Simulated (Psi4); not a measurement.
BPH5F at 4 levels of theory: results, times and hardware

BPH5F has 8 atoms, and is taken here with a charge of −1 and with spin multiplicity 2. A run at the CCSD/def2-SVPD level (107 basis functions) finished in 2.6 min in Psi4, on 1 thread of an Intel Xeon 6975P-C (Granite Rapids).

Neighbour distances: P–F 1.62 Å, B–P 1.90 Å, P–H 1.40 Å, B–H 1.19 Å. Single points, computed with Psi4 1.11. Settings: def2-SVPD (107 functions); unrestricted.

Method  Energy (hartree)  Correlation energy (hartree)  Wall time  Hardware                                       Notes
M06-L   −468.80263        –                             3.0 min    1 thread, AMD EPYC 7R43 (Zen 3)                also forces
B3LYP   −468.85463        –                             81 s       1 thread, AMD EPYC 7R43 (Zen 3)                also forces
PBE0    −468.56088        –                             54 s       1 thread, AMD EPYC 7R43 (Zen 3)
CCSD    −468.00909        −0.50787                      2.6 min    1 thread, Intel Xeon 6975P-C (Granite Rapids)  7 frozen orbitals

No ratio to M06-L is drawn for B3LYP, PBE0 or CCSD, since the runs differ in hardware or settings. The highest filled level lies above zero in at least one run, where the extra charge is then held only by the finite basis.

The CCSD run was launched with:
    psi4 -i job.dat -o job.out -n 1

Times are wall-clock times, each measured once on a host shared with other jobs, which makes it rough. The results hold for the settings shown, and need not be converged.
